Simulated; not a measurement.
# C3H2Zn at 3 levels of theory: results, times and hardware

C3H2Zn has 6 atoms, and is taken here as neutral and with spin multiplicity 3, which need not be its ground state. A run at the CCSD(T)/def2-TZVP level (153 basis functions) took 4.5 min, on 2 threads of an Arm Neoverse V2. Every run below took under five minutes.

Neighbour distances: Zn–C 1.94 Å, C–C 1.25 to 1.36 Å, C–H 1.09 Å. Single points, computed with an electronic-structure code. Settings: unrestricted. Each run used 2 threads of an Arm Neoverse V2.

| Method | Basis | Energy (hartree) | Correlation energy (hartree) | Dipole (D) | Wall time | Notes |
| --- | --- | --- | --- | --- | --- | --- |
| PBE0 | def2-TZVPD (180 functions) | −1894.42182 | – | 0.52 | 9.0 s | also forces |
| CCSD(T) | def2-TZVP (153 functions) | −1893.55748 | −1.04679 | – | 4.5 min | 8 frozen orbitals |

No cost ratio is given, since the runs differ in settings. ⟨S²⟩ of the unrestricted determinant reaches 2.28, against 2.00 for a pure spin state.

Another geometry was used too. Neighbour distances: Zn–C 2.04 Å, C–C 1.24 to 1.35 Å, C–H 1.08 Å. Single point, run with an electronic-structure code. Settings: def2-SVP (83 functions); unrestricted; no search from other starts. r²SCAN-D4 took 2.6 s on 2 threads of an Arm Neoverse V2. Result: energy −1894.33836 hartree.

The CCSD(T)/def2-TZVP run was launched with `dft run input.yaml --threads 2 --pin off --max-ram 4350MiB --events-out events.jsonl --progress --plain --runs-dir runs`.

Each time is the wall time of a single run on a shared host, where other jobs can slow it. The times of the program are those of a development build of December 2026. Unless noted, its times include a search for a lower state from other starts. The results hold for the settings shown, and need not be converged.
